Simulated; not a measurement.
# What PBE and PBE0 cost for BSiH3Cl2

BSiH3Cl2 has 7 atoms, and is taken here with a charge of −1 and with spin multiplicity 2. A run at the PBE0-D4/def2-TZVPD level (199 basis functions) took 4.8 s, on 4 threads of an Arm Neoverse V1, building on an earlier run. Every run below took under ten seconds.

Neighbour distances: B–Cl 1.76 Å, B–Si 2.03 Å, Si–H 1.50 to 1.51 Å. Single points, computed with an electronic-structure code. Settings: def2-TZVPD (199 functions); unrestricted; no search from other starts; started from an earlier run. Hardware for each run: 4 threads of an Arm Neoverse V1.

| Method | Energy (hartree) | Wall time |
| --- | --- | --- |
| PBE-D4 | −1236.11297 | 3.3 s |
| r²SCAN-D4 | −1236.57538 | 8.0 s |
| PBE0-D4 | −1236.22237 | 4.8 s |

No ratio to PBE-D4 is drawn for r²SCAN-D4 or PBE0-D4, because of a start from an earlier run. The highest filled level lies above zero in at least one run, where the extra charge is then held only by the finite basis.

The PBE0-D4 run was launched with `dft run in.yaml --threads 4 --pin off --events-out ev --progress --plain --max-ram 3916MiB`.

Each time is the wall time of a single run on a shared host, where other jobs can slow it. The times of the program are those of a development build of December 2026. The results hold for the settings shown, and need not be converged.
